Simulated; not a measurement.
# How long does PBE0 take for C2H9NSi?

C2H9NSi has 13 atoms, and is taken here as neutral and with spin multiplicity 3, which need not be its ground state. A run at the PBE0-D4/def2-TZVP level (184 basis functions) needed 8.0 s, on 4 threads of an Intel Xeon at 2.5 GHz. Every run below took under ten seconds.

Neighbour distances: Si–N 1.74 Å, C–N 1.44 Å, Si–H 1.49 to 1.51 Å, C–H 1.10 to 1.11 Å. Single points, run with an electronic-structure code. Settings: def2-TZVP (184 functions); unrestricted; no search from other starts. Each run used 4 threads of an Intel Xeon at 2.5 GHz.
- PBE-D4 (started from an earlier run): 6.0 s; energy −425.41396 hartree
- r²SCAN-D4 (started from an earlier run): 8.1 s; energy −425.63062 hartree
- PBE0-D4: 8.0 s; energy −425.45355 hartree

No ratio to PBE-D4 is drawn for r²SCAN-D4 or PBE0-D4, because of different settings or a start from an earlier run.

The PBE0-D4 run was launched with `dft run in.yaml --threads 4 --pin off --events-out ev --progress --plain --max-ram 3916MiB`.

Times are wall-clock times, each measured once on a host shared with other jobs, which makes it rough. The program was a development build of December 2026, and later builds may differ in speed. Results belong to these settings; their convergence is not shown here.
